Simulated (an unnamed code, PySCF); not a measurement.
# C3H11NSSi at 3 levels of theory: results, times and hardware

C3H11NSSi (SMILES CC(C)N[SiH2]S) has 17 atoms, and is taken here as neutral and with spin multiplicity 1.

Neighbour distances include: Si–S 2.15 Å, Si–N 1.71 Å, C–N 1.45 Å, C–C 1.53 Å. Single points, run with the unnamed code. Hardware for each run: 4 threads of an Arm Neoverse V1.

| Method | Basis | Energy (hartree) | Wall time | Notes |
| --- | --- | --- | --- | --- |
| r²SCAN-D4 | def2-SVP (147 functions) | −862.92034 | 2.2 s | no search from other starts |
| HF | STO-3G (49 functions) | −851.18891 | 0.22 s |  |

No cost ratio is given, since the runs differ in settings.

Neighbour distances include: Si–S 2.15 Å, Si–N 1.71 Å, C–N 1.45 Å, C–C 1.53 Å. NMR calculation with field gradients and fields on a grid, computed with PySCF 2.14.0 (with in-house routines). Settings: pcSseg-1 (171 functions); density fitting; PBE0. Result: mean C shielding 151.7 ppm, mean H shielding 29.84 ppm, HOMO–LUMO gap 7.45 eV.

The r²SCAN-D4/def2-SVP run was launched with `dft run input.yaml --threads 4 --pin off --max-ram 7830MiB --events-out events.jsonl --progress --plain --runs-dir runs`.

Each time is the wall time of a single run on a shared host, where other jobs can slow it. The unnamed code was a development build of December 2026, and later builds may differ in speed. Unless noted, its times include a search for a lower state from other starts. The results hold for the settings shown, and need not be converged.
